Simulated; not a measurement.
# What PBE and CCSD(T) cost for Si2PH7

Si2PH7 has 10 atoms, and is taken here as neutral and with spin multiplicity 1. A run at the CCSD(T)/def2-TZVPP level (224 basis functions) took 17 s, on 8 threads of an Intel Xeon Platinum 8488C (Sapphire Rapids). Every run below took under a minute.

Neighbour distances: Si–P 2.26 Å, Si–Si 2.34 Å, P–H 1.42 Å, Si–H 1.49 Å. The geometry need not be a minimum. Single points, computed with an electronic-structure code. Each one ran with 8 threads of an Intel Xeon Platinum 8488C (Sapphire Rapids).

| Method | Basis | Energy (hartree) | Correlation energy (hartree) | HOMO–LUMO gap (eV) | Wall time | Notes |
| --- | --- | --- | --- | --- | --- | --- |
| LDA | def2-TZVPP (224 functions) | −920.91450 | – | – | 0.81 s |  |
| PBE-D4 | def2-TZVPP (224 functions) | −924.10153 | – | – | 1.0 s |  |
| B97M-V | def2-TZVPP (224 functions) | −924.33464 | – | – | 3.6 s |  |
| r²SCAN-D4 | def2-TZVPP (224 functions) | −924.48535 | – | – | 1.6 s |  |
| B3LYP-D4 | def2-TZVPP (224 functions) | −924.65069 | – | – | 1.6 s |  |
| PBE0-D4 | def2-TZVPP (224 functions) | −924.19516 | – | 7.39 | 1.8 s |  |
| ωB97M-V | def2-TZVPP (224 functions) | −924.47611 | – | – | 3.1 s |  |
| B2PLYP | def2-TZVPP (224 functions) | −924.18945 | – | – | 2.4 s | 15 frozen orbitals |
| MP2 | def2-QZVPP (420 functions) | −923.18072 | −0.44771 | – | 8.0 s | 15 frozen orbitals |
| RPA@PBE | def2-TZVPP (224 functions) | −923.48270 | −0.82758 | – | 2.1 s | 15 frozen orbitals |
| CCSD(T) | def2-TZVPP (224 functions) | −923.20637 | −0.50114 | – | 17 s | 15 frozen orbitals |

At the same numerical settings on the same kind of machine, B2PLYP/def2-TZVPP took about 2.4 times as long as PBE-D4/def2-TZVPP, RPA@PBE/def2-TZVPP about 2.1 times and CCSD(T)/def2-TZVPP about 17 times. No ratio to PBE-D4/def2-TZVPP is drawn for MP2/def2-QZVPP, since the runs differ in settings.

The CCSD(T)/def2-TZVPP run was launched with `dft run in.yaml --threads 8 --pin off --events-out ev --progress --plain --max-ram 19148MiB`.

Times are wall-clock times, each measured once on a shared host, where other jobs can slow it. The program was a development build of December 2026, and later builds may differ in speed. Unless noted, its times include a search for a lower state from other starts. The results hold for the settings shown, and need not be converged.
